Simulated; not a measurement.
# C4H14GaN: results and run times by method

C4H14GaN has 20 atoms, and is taken here as neutral and with spin multiplicity 1. A run at the RPA@PBE/def2-TZVP level (287 basis functions) needed 13 s, on 4 threads of an Arm Neoverse V1, building on an earlier run.

Neighbour distances include: Ga–N 2.17 Å, C–N 1.50 Å, C–C 1.53 to 1.54 Å, Ga–H 1.59 Å. Single points, computed with an electronic-structure code. Settings: def2-TZVP (287 functions); no search from other starts; started from an earlier run. Hardware for each run: 4 threads of an Arm Neoverse V1.

| Method | Energy (hartree) | Correlation energy (hartree) | HOMO–LUMO gap (eV) | Dipole (D) | Wall time | Notes |
| --- | --- | --- | --- | --- | --- | --- |
| LDA | −2135.51384 | – | 5.18 | – | 2.6 s |  |
| PBE-D4 | −2139.95584 | – | 5.34 | 5.21 | 5.5 s | also forces |
| r²SCAN-D4 | −2140.40047 | – | 6.18 | – | 9.0 s |  |
| B3LYP-D4 | −2140.63194 | – | 6.89 | – | 7.0 s |  |
| PBE0-D4 | −2140.03434 | – | 7.38 | – | 9.0 s |  |
| ωB97X-V | −2140.30852 | – | 11.66 | – | 18 s |  |
| MP2 | −2138.54585 | −1.15103 | – | – | 7.5 s | 14 frozen orbitals |
| RPA@PBE | −2139.22842 | −1.91480 | – | – | 13 s | 14 frozen orbitals |

No ratio to PBE-D4 is drawn for the higher levels, since the runs differ in settings.

The RPA@PBE run was launched with `dft run in.yaml --threads 4 --pin off --events-out ev --progress --plain --max-ram 4787MiB`.

Each time is the wall time of a single run on a host shared with other jobs, which makes it rough. The program was a development build of December 2026, and later builds may differ in speed. Results belong to these settings; their convergence is not shown here.
